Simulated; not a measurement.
# How long does r²SCAN take for C2H9AlAs?

C2H9AlAs (SMILES CC[AsH2+][AlH2]) has 13 atoms, and is taken here with a charge of +1 and with spin multiplicity 1. A run at the r²SCAN-D4/def2-SVP level (123 basis functions) took 1.3 s, on 2 threads of an Intel Xeon Gold 6455B (Sapphire Rapids). Every run below took under ten seconds.

Neighbour distances include: Al–As 2.48 Å, C–As 2.01 Å, C–C 1.52 Å, As–H 1.51 Å. Single points, run with an electronic-structure code. Each run used 2 threads of an Intel Xeon Gold 6455B (Sapphire Rapids).

| Method | Basis | Energy (hartree) | Wall time | Notes |
| --- | --- | --- | --- | --- |
| r²SCAN-D4 | def2-SVP (123 functions) | −2559.14258 | 1.3 s | no search from other starts |
| HF | STO-3G (46 functions) | −2528.20693 | 0.20 s |  |

No cost ratio is given, since the runs differ in settings.

The r²SCAN-D4/def2-SVP run was launched with `dft run input.yaml --threads 2 --pin off --max-ram 4350MiB --events-out events.jsonl --progress --plain --runs-dir runs`.

Times are wall-clock times, each measured once on a shared host, where other jobs can slow it. The program was a development build of December 2026, and later builds may differ in speed. Unless noted, its times include a search for a lower state from other starts. The results hold for the settings shown, and need not be converged.
